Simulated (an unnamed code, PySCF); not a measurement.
C6H2F2O at 3 levels of theory: results, times and hardware

C6H2F2O (SMILES C#CC#CC(F)(F)C=O) has 11 atoms, and is taken here as neutral and with spin multiplicity 1.

Neighbour distances: C–F 1.37 Å, C–O 1.19 Å, C–C 1.20 to 1.55 Å, C–H 1.05 to 1.10 Å. Single points, computed with the unnamed code. Each run used 4 threads of an Arm Neoverse V1.

Method     Basis                     Energy (hartree)  Wall time  Notes
r²SCAN-D4  def2-SVP (136 functions)  −503.94739        1.7 s      no search from other starts
HF         STO-3G (47 functions)     −495.29564        0.18 s

No ratio is drawn from the two times, since the runs differ in settings.

Another geometry was used too. Neighbour distances: C–F 1.36 to 1.37 Å, C–O 1.19 Å, C–C 1.20 to 1.54 Å, C–H 1.05 to 1.11 Å. NMR calculation, computed with PySCF 2.14.0 (with in-house routines). Settings: pcSseg-1 (163 functions); density fitting; continuum solvent, cyclohexane; PBE0. Result: mean C shielding 83.5 ppm, mean H shielding 25.84 ppm, HOMO–LUMO gap 5.72 eV.

The r²SCAN-D4/def2-SVP run was launched with:
    dft run input.yaml --threads 4 --pin off --max-ram 7830MiB --events-out events.jsonl --progress --plain --runs-dir runs

Times are wall-clock times, each measured once on a host shared with other jobs, which makes it rough. The times of the unnamed code are those of a development build of December 2026. Unless noted, its times include a search for a lower state from other starts. The results hold for the settings shown, and need not be converged.
